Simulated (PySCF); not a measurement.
# C11H15OP at 2 levels of theory: results, times and hardware

C11H15OP (SMILES CC1(C)CP(C)(=O)c2ccccc21) has 28 atoms, and is taken here as neutral and with spin multiplicity 1. An NMR calculation at the PBE0/pcSseg-1 level (303 basis functions) took 2.4 min in PySCF, on 1 thread of an Arm Neoverse V1. Every run below took under five minutes.

Neighbour distances: P–O 1.50 Å, C–P 1.81 to 1.83 Å, C–C 1.39 to 1.55 Å, C–H 1.09 to 1.10 Å. NMR calculations, computed with PySCF 2.14.0 (with in-house routines). Settings: pcSseg-1 (303 functions); density fitting. Each run used 1 thread of an Arm Neoverse V1.

| Method | Mean C shielding (ppm) | Mean H shielding (ppm) | HOMO–LUMO gap (eV) | Wall time | Notes |
| --- | --- | --- | --- | --- | --- |
| CAM-B3LYP | 88.4 | 28.30 | 8.78 | 2.5 min |  |
| PBE0 | 92.5 | 28.21 | 6.41 | 2.4 min | also field gradients |

No cost ratio is given, since the runs differ in settings.

Times are wall-clock times, each measured once on a shared host, where other jobs can slow it. Results belong to these settings; their convergence is not shown here.
